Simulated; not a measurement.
# The cost of calculations on CH5F2NOSi

CH5F2NOSi (SMILES N[Si](O)(F)CF) has 11 atoms, and is taken here as neutral and with spin multiplicity 3, which need not be its ground state. A run at the revPBE0/def2-SVPD level (173 basis functions) took 7.5 s, on 4 threads of an Intel Xeon Platinum 8488C (Sapphire Rapids). Every run below took under ten seconds.

Neighbour distances include: Si–F 1.60 Å, Si–O 1.63 Å, Si–N 1.69 Å, Si–C 1.88 Å. Single point, computed with an electronic-structure code. Settings: def2-SVPD (173 functions); unrestricted. revPBE0 took 7.5 s on 4 threads of an Intel Xeon Platinum 8488C (Sapphire Rapids). Result: energy −659.58683 hartree.

Another geometry was used too. Neighbour distances include: Si–F 1.50 Å, Si–O 1.62 Å, Si–N 1.66 Å, Si–C 1.98 Å. The geometry need not be a minimum. Single point with forces, computed with an electronic-structure code. Settings: cc-pVDZ (113 functions); unrestricted. ωB97 took 4.4 s on 4 threads of an Intel Xeon Platinum 8488C (Sapphire Rapids). Result: energy −660.02744 hartree, dipole 2.63 D.

The revPBE0/def2-SVPD run was launched with `dft run in.yaml --threads 4 --pin off --events-out ev --progress --plain --max-ram 10444MiB`.

Each time is the wall time of a single run on a host shared with other jobs, which makes it rough. The times of the program are those of a development build of December 2026. Unless noted, its times include a search for a lower state from other starts. Results belong to these settings; their convergence is not shown here.
